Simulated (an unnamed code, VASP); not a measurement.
# Timings for NbSi15O32: PBE, HSE06 and more

The system is a supercell of composition NbSi15O32 with a charge of −1 per cell. A run at the HSE06 level (48 atoms, 1×1×1 k mesh) took 26 s in the unnamed code, on one NVIDIA H100 GPU and 2 threads of an AMD EPYC 7R13 (Zen 3), building on an earlier run.

Cell: 48 atoms, edges of 10.098 Å, angles of 119.6°, 119.6° and 90.7°, 15.27 Å³ per atom. Single points with forces, computed with the unnamed code. Settings: no spin polarisation. Each one ran with one NVIDIA H100 GPU and 2 threads of an AMD EPYC 7R13 (Zen 3).
- PBE (plane waves to 420 eV with PAW (an earlier set); 2×2×2 shifted mesh; started from an earlier run; also populations and analysis of states): 12 s; gap 1.20 eV, largest force 0.245 eV/Å
- r²SCAN (plane waves to 500 eV with PAW (an earlier set); 1×1×1 mesh): 12 s; gap 1.65 eV, largest force 0.547 eV/Å
- HSE06 (plane waves to 420 eV with PAW (an earlier set); 1×1×1 mesh; started from an earlier run; also populations and analysis of states): 26 s; gap 2.28 eV, largest force 0.738 eV/Å

No ratio to PBE is drawn for r²SCAN or HSE06, since the runs differ in settings.

The cell is the same as above. Single points with forces and stress, run with VASP 6.6.1. Settings: a 1×1×1 k mesh; no spin polarisation.
- PBE (plane waves to 520 eV with PAW (Nb_sv, O, Si)): largest force 0.114 eV/Å
- r²SCAN (plane waves to 580 eV with PAW (Nb_sv, O, Si); also fields on a grid): largest force 0.476 eV/Å
- HSE06 (plane waves to 520 eV with PAW (Nb_sv, O, Si); PRECFOCK = Fast; also fields on a grid): largest force 0.688 eV/Å

Each step of the HSE06 (VASP) run was launched with `mpirun -np 1 vasp_gam > vasp.out`.

Each time is the wall time of a single run on a host shared with other jobs, which makes it rough. Other jobs may have used the GPU too. The unnamed code was a development build of December 2026, and later builds may differ in speed. Gaps lie between the cell's highest filled and lowest empty level on the k mesh. The 1×1×1 mesh is coarse, and a denser one would cost more. Results belong to these settings; their convergence is not shown here.
